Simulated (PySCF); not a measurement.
# C16H16La at 4 levels of theory: results, times and hardware

C16H16La has 33 atoms, and is taken here with a charge of −1 and with spin multiplicity 1. A run at the CAM-B3LYP level (337 basis functions) took 1.7 min in PySCF, on 8 threads of an Arm Neoverse N1, building on an earlier run.

Neighbour distances: La–C 2.84 Å, C–C 1.42 Å, C–H 1.10 Å. Single points with forces, computed with PySCF 2.14.0. Settings: La lcecp-1-SVP with ECP46, C def2-SVP, H def2-SVP (337 functions); density fitting; started from an earlier run. Each one ran with 8 threads of an Arm Neoverse N1.

| Method | Energy (hartree) | HOMO–LUMO gap (eV) | Wall time |
| --- | --- | --- | --- |
| revPBE | −650.44239 | 2.49 | 51 s |
| HF | −645.90603 | 7.45 | 51 s |
| CAM-B3LYP | −650.14043 | 5.81 | 1.7 min |
| TPSSh | −650.64304 | 3.12 | 2.0 min |

No ratio to revPBE is drawn for CAM-B3LYP or TPSSh, because of a start from an earlier run.

The CAM-B3LYP run was launched with `OMP_NUM_THREADS=8 python run.py`.

Each time is the wall time of a single run on a host shared with other jobs, which makes it rough. The results hold for the settings shown, and need not be converged.
